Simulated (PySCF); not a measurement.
# Timings for CH3F3OSn: PBE, CCSD(T) and more

CH3F3OSn has 9 atoms, and is taken here as neutral and with spin multiplicity 1. A run at the CCSD(T)/def2-SVP level (111 basis functions) needed 2.4 min in PySCF, on 2 threads of an AMD EPYC 7R13 (Zen 3). Every run below took under five minutes.

Neighbour distances: Sn–F 1.88 to 1.89 Å, Sn–O 1.92 Å, C–O 1.42 Å, C–H 1.09 Å. Single points, run with PySCF 2.14.0. Settings: density fitting; core potential. Each one ran with 2 threads of an AMD EPYC 7R13 (Zen 3).

| Method | Basis | Energy (hartree) | Correlation energy (hartree) | HOMO–LUMO gap (eV) | Dipole (D) | Wall time | Notes |
| --- | --- | --- | --- | --- | --- | --- | --- |
| PBE-D4 | def2-TZVPP (247 functions) | −628.83603 | – | 3.63 | 2.76 | 29 s |  |
| SVWN5 | def2-TZVPP (247 functions) | −626.11987 | – | 3.39 | 2.90 | 17 s |  |
| r²SCAN-D4 | def2-TZVPP (247 functions) | −629.14871 | – | 4.22 | 2.80 | 36 s |  |
| B3LYP-D4 | def2-TZVPP (247 functions) | −629.32857 | – | 5.69 | 2.85 | 20 s |  |
| PBE0-D4 | def2-TZVPP (247 functions) | −628.83950 | – | 6.30 | 2.82 | 16 s |  |
| ωB97M-V | def2-TZVPP (247 functions) | −629.08628 | – | 10.87 | 2.76 | 86 s |  |
| B2PLYP | def2-TZVPP (247 functions) | −628.80038 | – | – | – | 16 s | 9 frozen orbitals |
| MP2 | def2-TZVPP (247 functions) | −627.89922 | −1.47661 | – | – | 7.2 s | 9 frozen orbitals |
| CCSD(T) | def2-SVP (111 functions) | −626.90979 | −1.03985 | – | – | 2.4 min | 9 frozen orbitals |

On like hardware and at like settings, ωB97M-V/def2-TZVPP took about 3.0 times as long as PBE-D4/def2-TZVPP, B2PLYP/def2-TZVPP about 0.55 times and MP2/def2-TZVPP about 0.25 times. A ratio under one can come from fewer iterations or a quieter host. No ratio to PBE-D4/def2-TZVPP is drawn for CCSD(T)/def2-SVP, since the runs differ in settings.

The CCSD(T)/def2-SVP run was launched with `python input.py`.

Times are wall-clock times, each measured once on a host shared with other jobs, which makes it rough. Results belong to these settings; their convergence is not shown here.
